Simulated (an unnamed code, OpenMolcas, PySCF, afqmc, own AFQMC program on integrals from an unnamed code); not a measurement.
# Timings for SiH4O: PBE, AFQMC/CISD and more

SiH4O has 6 atoms, and is taken here with a charge of +1 and with spin multiplicity 2. A run at the AFQMC/CISD/def2-TZVP level (92 basis functions) finished in afqmc, on one NVIDIA H100 GPU and 2 threads of an AMD EPYC 7R13 (Zen 3), building on an earlier run.

Neighbour distances: Si–O 1.63 Å, Si–H 1.45 to 1.46 Å, O–H 0.95 Å. Single points, computed with PySCF 2.14.0. Settings: STO-6G (18 functions); unrestricted. Each run used 1 thread of an Arm Neoverse V1.

| Method | Energy (hartree) | Correlation energy (hartree) | Wall time | Notes |
| --- | --- | --- | --- | --- |
| PBE | −365.17547 | – | 6.0 s |  |
| SVWN5 | −363.62737 | – | 3.9 s |  |
| r²SCAN | −365.37998 | – | 8.4 s |  |
| B3LYP | −365.42776 | – | 7.2 s |  |
| M06-2X | −365.34534 | – | 10 s |  |
| PBE0 | −365.22503 | – | 6.3 s |  |
| B2PLYP | −365.17233 | – | 7.2 s | 6 frozen orbitals |
| MP2 | −364.58407 | −0.06258 | 0.95 s | 6 frozen orbitals |
| CISD | −364.60940 | −0.08792 | 1.0 s | 6 frozen orbitals |
| CCSD(T) | −364.61487 | −0.09338 | 1.0 s | 6 frozen orbitals |
| CCSDT | −364.61539 | −0.09391 | 2.2 s | 6 frozen orbitals |

At the same numerical settings on the same kind of machine, r²SCAN took about 1.4 times as long as PBE, PBE0 about as long and B2PLYP about 1.2 times. No ratio to PBE is drawn for some of the others, because of a very short run. CCSDT lies 0.52 millihartree below CCSD(T).

Another geometry was used too. Neighbour distances: Si–O 1.67 Å, Si–H 1.49 to 1.50 Å, O–H 0.96 Å. The geometry need not be a minimum. Single point, run with afqmc (an in-house AFQMC program). Settings: def2-TZVP (92 functions); unrestricted; 13 correlated electrons; integrals made beforehand. AFQMC/CISD (phaseless, with the CISD trial state; statistical error 0.18 millihartree) on one NVIDIA H100 GPU and 2 threads of an AMD EPYC 7R13 (Zen 3): energy −366.18421 hartree.

Neighbour distances: Si–O 1.63 Å, Si–H 1.45 to 1.46 Å, O–H 0.95 Å. Single points, run with OpenMolcas 26.06. Settings: STO-3G (18 functions). Hardware for each run: 1 thread of an Arm Neoverse V1.

| Method | Energy (hartree) | Notes |
| --- | --- | --- |
| PBE | −362.14608 | unrestricted |
| r²SCAN | −362.34648 | unrestricted |
| HF | −361.51517 | unrestricted |
| PBE0 | −362.20310 | unrestricted |
| CCSD(T) | −361.60840 | 6 frozen orbitals; restricted open-shell |

Neighbour distances: Si–O 1.67 Å, Si–H 1.49 to 1.50 Å, O–H 0.96 Å. The geometry need not be a minimum. Single points, run with the unnamed code. Settings: unrestricted.

| Method | Basis | Energy (hartree) | Correlation energy (hartree) | Hardware | Notes |
| --- | --- | --- | --- | --- | --- |
| PBE | def2-TZVP (92 functions) | −366.55420 | – | 1 thread, AMD EPYC 7R13 (Zen 3) |  |
| r²SCAN | def2-TZVP (92 functions) | −366.72210 | – | 1 thread, AMD EPYC 7R13 (Zen 3) |  |
| ωB97M-V | def2-TZVP (92 functions) | −366.71884 | – | 1 thread, AMD EPYC 7R13 (Zen 3) |  |
| B2PLYP | def2-TZVP (92 functions) | −366.60079 | – | 1 thread, AMD EPYC 7R13 (Zen 3) | 6 frozen orbitals |
| CCSD(T) | def2-TZVPP (129 functions) | −366.19534 | −0.37672 | 1 × NVIDIA H100 + 1 thread, AMD EPYC 7R13 (Zen 3) | 6 frozen orbitals |

No ratio to PBE/def2-TZVP is drawn for the higher levels, because of different hardware or settings or searches for a lower state. The T1 diagnostic reaches 0.085, so coupled cluster is less dependable here than usual.

The AFQMC/CISD/def2-TZVP run was launched with `afqmc ham --method phaseless --trial cisd --walkers 1500 --populations 20 --least-time 60 --time-step 0.005 --steps-per-block 50 --equilibration-blocks 28 --max-blocks 4000 --target-error 0.00021 --factor-cut 1e-05 --start spin_pure --seed 8044 --release-times 0.24,0.51,0.99,1.62,2.4 --release-step 0.03 --release-every 3 --taylor-order 6`.

Times are wall-clock times, each measured once on a host shared with other jobs, which makes it rough. Results belong to these settings; their convergence is not shown here.
